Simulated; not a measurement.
# CHGeSi: results and run times by method

CHGeSi (SMILES [CH-]=[Si]=[Ge]) has 4 atoms, and is taken here with a charge of −1 and with spin multiplicity 3, which need not be its ground state. A run at the CCSD(T)/def2-TZVPPD level (156 basis functions) finished in 83 s, on 2 threads of an Arm Neoverse V2. Every run below took under five minutes.

Neighbour distances: Ge–Si 2.33 Å, Si–C 1.65 Å, C–H 1.08 Å. Single point, computed with an electronic-structure code. Settings: def2-TZVPPD (156 functions); unrestricted. CCSD(T) (15 frozen orbitals) took 83 s on 2 threads of an Arm Neoverse V2. Result: energy −2403.20906 hartree, correlation energy −0.52420 hartree.

⟨S²⟩ of the unrestricted determinant reaches 2.62, against 2.00 for a pure spin state. The T1 diagnostic reaches 0.051, so coupled cluster is less dependable here than usual.

Another geometry was used too. Neighbour distances: Ge–Si 2.19 Å, Si–C 1.75 Å, C–H 1.13 Å. Single point, computed with an electronic-structure code. Settings: def2-SVPD (90 functions); unrestricted; no search from other starts. r²SCAN-D4 took 2.4 s on 2 threads of an Arm Neoverse V2. Result: energy −2404.67953 hartree.

The CCSD(T)/def2-TZVPPD run was launched with `dft run input.yaml --threads 2 --pin off --max-ram 4350MiB --events-out events.jsonl --progress --plain --runs-dir runs`.

Times are wall-clock times, each measured once on a shared host, where other jobs can slow it. The times of the program are those of a development build of December 2026. Unless noted, its times include a search for a lower state from other starts. Results belong to these settings; their convergence is not shown here.
